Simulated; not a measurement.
# Timings for Li2Ca: PBE, r²SCAN and more

The system is a crystal of composition Li2Ca. A relaxation of cell and atoms at the r²SCAN level (12 atoms, 6×6×4 k mesh) finished in 2.8 min, on 1 thread of an Arm Neoverse V1. Every run below took under five minutes.

Starting cell: 12 atoms, space group P6_3/mmc, edges of 6.193, 6.193 and 10.184 Å, angles of 90°, 90° and 120°, 28.19 Å³ per atom. Relaxations of cell and atoms, computed with an electronic-structure code. Settings: no spin polarisation.

| Method | Basis | k mesh | Relaxed volume (Å³/atom) | Gap (eV) | Wall time | Hardware |
| --- | --- | --- | --- | --- | --- | --- |
| PBE-D3(BJ) | PAW, 420 eV | 9×9×4 | 25.76 | none | 2.1 min | 1 thread, Arm Neoverse V1 |
| PBEsol | PAW, 420 eV | 9×9×4 | 27.08 | none | 71 s | 4 threads, AMD EPYC (Zen 3) |
| r²SCAN | PAW, 500 eV | 6×6×4 | 28.46 | none | 2.8 min | 1 thread, Arm Neoverse V1 |

No ratio to PBE-D3(BJ) is drawn for r²SCAN, since the runs differ in settings.

The r²SCAN run was launched with `dft run input.yaml --threads 1 --pin off --max-ram 2560MiB --backend cpu --events-out ev --progress --plain --runs-dir out`.

Each time is the wall time of a single run on a host shared with other jobs, which makes it rough. The times of the program are those of a development build of December 2026. The results hold for the settings shown, and need not be converged.
